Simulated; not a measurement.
# AlH4SOCl: results and run times by method

AlH4SOCl has 8 atoms, and is taken here as neutral and with spin multiplicity 1. A geometry optimisation at the B3LYP-D4/6-31G* level (80 basis functions) needed 89 s, on 1 thread of an Arm Neoverse V1. Every run below took under five minutes.

Neighbour distances at the start include: Al–Cl 2.20 Å, Al–O 1.70 Å, S–H 1.35 to 1.38 Å, Al–H 1.56 Å. No bond of normal length joins AlH2OCl and H2S, which come within 2.57 Å. Geometry optimisation, computed with an electronic-structure code. Settings: 6-31G* (80 functions). B3LYP-D4 took 89 s on 1 thread of an Arm Neoverse V1. Result: energy −1178.58249 hartree, dipole 3.63 D.

Neighbour distances at the start include: Al–Cl 2.21 Å, Al–O 1.72 Å, S–H 1.36 to 1.39 Å, Al–H 1.58 Å. No bond of normal length joins AlH2OCl and H2S, which come within 2.58 Å. Geometry optimisation, run with an electronic-structure code. Settings: 6-31G* (80 functions). PBE took 27 s on 2 threads of an Arm Neoverse V1. Result: energy −1177.92696 hartree, dipole 3.77 D.

The B3LYP-D4 run was launched with `dft run input.yaml --threads 1 --pin off --max-ram 2048MiB --backend cpu --events-out ev --progress --plain --runs-dir out`.

Times are wall-clock times, each measured once on a host shared with other jobs, which makes it rough. The times of the program are those of a development build of December 2026. Unless noted, its times include a search for a lower state from other starts. The results hold for the settings shown, and need not be converged.
